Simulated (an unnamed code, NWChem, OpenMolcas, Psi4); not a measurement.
# C2H3B at 18 levels of theory: results, times and hardware

C2H3B has 6 atoms, and is taken here as neutral and with spin multiplicity 1. A run at the CCSD(T)/def2-TZVPP level (135 basis functions) finished in 2.9 s in the unnamed code, on 4 threads of an Arm Neoverse V2, building on an earlier run.

Neighbour distances: C–C 1.21 Å, B–C 1.50 Å, C–H 1.07 Å, B–H 1.19 Å. Single points, run with the unnamed code. Settings: no search from other starts. Each one ran with 4 threads of an Arm Neoverse V2.

| Method | Basis | Energy (hartree) | Correlation energy (hartree) | HOMO–LUMO gap (eV) | Dipole (D) | Wall time | Notes |
| --- | --- | --- | --- | --- | --- | --- | --- |
| PBE-D4 | def2-TZVP (111 functions) | −102.66149 | – | 3.51 | 1.08 | 0.45 s | started from an earlier run; also forces |
| r²SCAN-D4 | def2-TZVP (111 functions) | −102.74276 | – | 4.04 | – | 0.75 s | started from an earlier run |
| HF | 6-31G (33 functions) | −102.05327 | – | 12.39 | – | 0.10 s |  |
| BHLYP-D4 | def2-TZVP (111 functions) | −102.75768 | – | 7.85 | – | 0.45 s | started from an earlier run |
| ωB97M-V | def2-TZVP (111 functions) | −102.76237 | – | 9.95 | – | 1.4 s | started from an earlier run |
| ωB97X-V | def2-TZVP (111 functions) | −102.77973 | – | 10.26 | – | 1.3 s | started from an earlier run |
| PBE-QIDH | def2-TZVP (111 functions) | −102.65147 | – | – | – | 0.65 s | 3 frozen orbitals; started from an earlier run |
| MP2 | def2-TZVP (111 functions) | −102.51818 | −0.39090 | – | – | 0.25 s | 3 frozen orbitals; started from an earlier run |
| RPA@PBE | def2-TZVP (111 functions) | −102.76402 | −0.66334 | – | – | 0.65 s | 3 frozen orbitals; started from an earlier run |
| CCSD(T) | def2-TZVPP (135 functions) | −102.56945 | −0.44148 | – | – | 2.9 s | 3 frozen orbitals; started from an earlier run |

No ratio to PBE-D4/def2-TZVP is drawn for the higher levels, since the runs differ in settings.

Another geometry was used too. Neighbour distances: C–C 1.21 Å, B–C 1.50 Å, C–H 1.05 Å, B–H 1.17 Å. Single points, computed with OpenMolcas 26.06. Hardware for each run: 1 thread of an Arm Neoverse V2.

| Method | Basis | Energy (hartree) | Correlation energy (hartree) | HOMO–LUMO gap (eV) | Dipole (D) | Notes |
| --- | --- | --- | --- | --- | --- | --- |
| HF | def2-SVP (57 functions) | −102.01066 | – | 12.27 | 0.83 | also forces |
| PBE0 | def2-SVP (57 functions) | −102.55646 | – | 5.74 | 0.98 | also forces |
| MP2 | def2-SVP (57 functions) | −102.33931 | −0.32865 | – | – | 3 frozen orbitals |
| CISD | cc-pVDZ (57 functions) | −102.41496 | −0.32005 | – | – | 3 frozen orbitals |
| CCSD(T) | def2-SVP (57 functions) | −102.38174 | −0.37108 | – | – | 3 frozen orbitals |

No ratio to HF/def2-SVP is drawn for the higher levels, because of different settings or a very short run. MP2/def2-SVP gives 89 % of the correlation energy of CCSD(T)/def2-SVP.

Neighbour distances: C–C 1.21 Å, B–C 1.50 Å, C–H 1.07 Å, B–H 1.19 Å. Single points, computed with NWChem 7.3.0. Each run used 1 thread of an Intel Xeon Platinum 8259CL (Cascade Lake).

| Method | Basis | Energy (hartree) | Dipole (D) | Notes |
| --- | --- | --- | --- | --- |
| SVWN5 | 3-21G | −101.18346 | – |  |
| TPSS-D3(BJ) | pcseg-1 | −102.78654 | – |  |
| B3LYP | def2-TZVP (111 functions) | −102.82596 | 1.01 | density fitting with ahlrichs coulomb fitting |

No ratio to SVWN5/3-21G is drawn for TPSS-D3(BJ)/pcseg-1 or B3LYP/def2-TZVP, since the runs differ in settings.

Neighbour distances: C–C 1.21 Å, B–C 1.50 Å, C–H 1.05 Å, B–H 1.17 Å. Single points, run with Psi4 1.11. Settings: def2-SVPD (84 functions).

| Method | Energy (hartree) | Correlation energy (hartree) | HOMO–LUMO gap (eV) | Dipole (D) | Hardware | Notes |
| --- | --- | --- | --- | --- | --- | --- |
| revPBE | −102.67233 | – | 3.58 | 1.04 | 1 thread, AMD EPYC 9R45 (Zen 5) | also forces |
| r²SCAN | −102.62576 | – | 4.08 | 0.98 | 1 thread, AMD EPYC 9R45 (Zen 5) | also forces |
| HF | −102.01289 | – | 12.22 | 0.80 | 1 thread, Intel Xeon at 2.7 GHz | also forces |
| B3LYP | −102.71057 | – | 5.30 | 0.96 | 1 thread, AMD EPYC 9R45 (Zen 5) |  |
| MP2 | −102.35551 | −0.34262 | – | – | 1 thread, Intel Xeon at 2.7 GHz | 3 frozen orbitals |
| CCSD | −102.38269 | −0.36980 | – | – | 1 thread, Intel Xeon at 2.7 GHz | 3 frozen orbitals |

MP2 gives 93 % of the correlation energy of CCSD.

The CCSD(T)/def2-TZVPP run was launched with `dft run in.yaml --threads 4 --pin off --events-out ev --progress --plain --max-ram 3916MiB`.

Each time is the wall time of a single run on a shared host, where other jobs can slow it. The unnamed code was a development build of December 2026, and later builds may differ in speed. Results belong to these settings; their convergence is not shown here.
